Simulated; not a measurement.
# Timings for C7H17In: PBE, PBE0 and more

C7H17In has 25 atoms, and is taken here with a charge of +1 and with spin multiplicity 2. A run at the PBE0-D4/def2-TZVP level (369 basis functions) took 1.9 min, on 4 threads of an Arm Neoverse V2. Every run below took under five minutes.

Neighbour distances: In–C 2.22 Å, C–C 1.53 to 1.54 Å, C–H 1.11 Å. Single points, run with an electronic-structure code. Settings: def2-TZVP (369 functions); unrestricted; no search from other starts; core potential. Each one ran with 4 threads of an Arm Neoverse V2.

| Method | Energy (hartree) | Wall time | Notes |
| --- | --- | --- | --- |
| PBE-D4 | −466.51372 | 16 s | started from an earlier run |
| BHLYP-D4 | −466.63763 | 96 s | started from an earlier run |
| PBE0-D4 | −466.55500 | 1.9 min |  |

No ratio to PBE-D4 is drawn for BHLYP-D4 or PBE0-D4, because of different settings or a start from an earlier run.

The PBE0-D4 run was launched with `dft run in.yaml --threads 4 --pin off --events-out ev --progress --plain --max-ram 6963MiB`.

Times are wall-clock times, each measured once on a shared host, where other jobs can slow it. The times of the program are those of a development build of December 2026. The results hold for the settings shown, and need not be converged.
